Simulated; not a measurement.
# How long does HSE06 take for Li63HfO32?

The system is a supercell of composition Li63HfO32 with a charge of +1 per cell. A run at the HSE06 level (96 atoms, 1×1×1 shifted k mesh) needed 5.1 min, on 7 threads of an Arm Neoverse V2. Every run below took under ten minutes.

Cell: 96 atoms, edges of 9.160 Å, angles of 90°, 8.01 Å³ per atom. Single point with forces, populations and analysis of states, computed with an electronic-structure code. Settings: plane waves to 420 eV with PAW; a 1×1×1 shifted k mesh; no spin polarisation; symmetry off. HSE06 took 5.1 min on 7 threads of an Arm Neoverse V2. Result: gap 1.90 eV, largest force 0.302 eV/Å.

Starting cell: 96 atoms, edges of 9.160 Å, angles of 90°, 8.01 Å³ per atom. Its atoms' positions may differ from those above. Relaxation of the atoms, run with an electronic-structure code. Further output: populations. Settings: plane waves to 420 eV with PAW; a 1×1×1 shifted k mesh; no spin polarisation; symmetry off. PBEsol took 1.7 min on 7 threads of an Arm Neoverse V2. Result: gap 1.11 eV.

The HSE06 run was launched with `dft run in.yaml --threads 7 --pin off --max-ram 13300MiB --runs-dir r --events-out ev --progress --plain`.

Each time is the wall time of a single run on a host shared with other jobs, which makes it rough. The program was a development build of December 2026, and later builds may differ in speed. Gaps lie between the cell's highest filled and lowest empty level on the k mesh. Results belong to these settings; their convergence is not shown here.
